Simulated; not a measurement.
# The cost of calculations on SiC

The system is a periodic cell of composition SiC. A run at the HSE06 level (96 atoms, 1×1×1 k mesh) finished in 22 s, on one NVIDIA GB300 GPU and 8 threads of an Arm Neoverse V2.

Cell: 96 atoms, space group P1, edges of 9.410, 10.865 and 10.076 Å, angles of 90°, 10.73 Å³ per atom. Single points with forces, populations and analysis of states, computed with an electronic-structure code. Settings: plane waves to 420 eV with PAW; a 1×1×1 k mesh; no spin polarisation. Each one ran with one NVIDIA GB300 GPU and 8 threads of an Arm Neoverse V2.

| Method | Gap (eV) | Largest force (eV/Å) | Wall time |
| --- | --- | --- | --- |
| PBE | 1.76 | 6.520 | 2.9 s |
| HSE06 | – | 6.836 | 22 s |

No cost ratio is given, because of a GPU on a shared host. At one k point in this cell, the results of HSE06 may be off. The forces show that the atoms are well away from equilibrium.

Times are wall-clock times, each measured once on a host shared with other jobs, which makes it rough. Other jobs may have used the GPU too. The program was a development build of December 2026, and later builds may differ in speed. Gaps are read on the k mesh, which can miss the band edges. Results belong to these settings; their convergence is not shown here.
